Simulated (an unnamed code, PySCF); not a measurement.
How long does CCSD(T) take for C2H9GaOSi?

C2H9GaOSi (SMILES [CH3][Ga]([CH3])[O][SiH3]) has 14 atoms, and is taken here as neutral and with spin multiplicity 1. A run at the CCSD(T)/def2-TZVPP level (309 basis functions) took 9.0 s in the unnamed code, on one NVIDIA H100 GPU and 2 threads of an AMD EPYC 7R13 (Zen 3).

Neighbour distances include: Ga–O 1.80 Å, Ga–C 1.95 to 1.96 Å, Si–O 1.62 Å, Si–H 1.49 Å. Single points, run with the unnamed code. Each one ran with one NVIDIA H100 GPU and 2 threads of an AMD EPYC 7R13 (Zen 3).

Method      Basis                       Energy (hartree)  Correlation energy (hartree)  HOMO–LUMO gap (eV)  Dipole (D)  Wall time  Notes
LDA         def2-TZVPP (309 functions)  −2365.82792       –                             4.95                –           3.9 s
revPBE-D4   def2-TZVPP (309 functions)  −2371.12332       –                             5.14                –           3.8 s
B97M-V      def2-TZVPP (309 functions)  −2370.88936       –                             5.53                –           7.0 s
r²SCAN-D4   def2-TZVPP (309 functions)  −2371.23079       –                             5.64                2.37        4.7 s      also forces
HSE06-D4    def2-TZVPP (309 functions)  −2370.78362       –                             6.44                –           7.5 s
PBE0-D4     def2-TZVPP (309 functions)  −2370.80031       –                             7.20                –           4.6 s
r²SCANh-D4  def2-TZVPP (309 functions)  −2371.21167       –                             6.41                –           7.5 s
PBE-QIDH    def2-TZVPP (309 functions)  −2370.35590       –                             –                   –           3.5 s      17 frozen orbitals
MP2         def2-QZVPP (600 functions)  −2369.49300       −1.25127                      –                   –           6.0 s      17 frozen orbitals
RPA@PBE     def2-TZVPP (309 functions)  −2369.68467       −1.57901                      –                   –           4.2 s      17 frozen orbitals
CCSD(T)     def2-TZVPP (309 functions)  −2369.21739       −1.03306                      –                   –           9.0 s      17 frozen orbitals

No ratio to LDA/def2-TZVPP is drawn for the higher levels, because of different settings or a GPU on a shared host. A busy host probably lengthened the runs of HSE06-D4/def2-TZVPP and r²SCANh-D4/def2-TZVPP.

Neighbour distances include: Ga–O 1.80 Å, Ga–C 1.95 to 1.96 Å, Si–O 1.62 Å, Si–H 1.49 Å. Single points, run with PySCF 2.14.0. Settings: def2-TZVPP (309 functions); density fitting. Hardware for each run: 2 threads of an Intel Xeon Platinum 8488C (Sapphire Rapids).

Method     Energy (hartree)  HOMO–LUMO gap (eV)  Dipole (D)  Notes
PBE-D4     −2370.71269       5.06                2.33
r²SCAN-D4  −2371.23084       5.64                2.37
B3LYP-D4   −2371.45418       6.68                2.35
PBE-QIDH   −2370.27445       –                   –           22 frozen orbitals

The CCSD(T)/def2-TZVPP run was launched with:
    dft run in.yaml --threads 2 --pin off --events-out ev --progress --plain --max-ram 22528MiB --backend cuda --devices 0, --max-vram 18GiB

Times are wall-clock times, each measured once on a shared host, where other jobs can slow it. Other jobs may have used the GPU too. The times of the unnamed code are those of a development build of December 2026. Unless noted, its times include a search for a lower state from other starts. The results hold for the settings shown, and need not be converged.
